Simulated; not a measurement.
# What HF and r²SCAN cost for C6H8ClF

C6H8ClF (SMILES FC12CC1CCC2Cl) has 16 atoms, and is taken here as neutral and with spin multiplicity 1. A run at the r²SCAN-D4/def2-SVP level (156 basis functions) needed 2.2 s, on 4 threads of an Intel Xeon Platinum 8259CL (Cascade Lake). Every run below took under ten seconds.

Neighbour distances: C–Cl 1.78 Å, C–F 1.36 Å, C–C 1.49 to 1.54 Å, C–H 1.08 to 1.09 Å. Single points, computed with an electronic-structure code. Each run used 4 threads of an Intel Xeon Platinum 8259CL (Cascade Lake).

| Method | Basis | Energy (hartree) | Wall time | Notes |
| --- | --- | --- | --- | --- |
| r²SCAN-D4 | def2-SVP (156 functions) | −792.85777 | 2.2 s | no search from other starts |
| HF | STO-3G (52 functions) | −781.70688 | 0.34 s |  |

No cost ratio is given, since the runs differ in settings.

The r²SCAN-D4/def2-SVP run was launched with `dft run input.yaml --threads 4 --pin off --max-ram 7830MiB --events-out events.jsonl --progress --plain --runs-dir runs`.

Times are wall-clock times, each measured once on a host shared with other jobs, which makes it rough. The program was a development build of December 2026, and later builds may differ in speed. Unless noted, its times include a search for a lower state from other starts. Results belong to these settings; their convergence is not shown here.
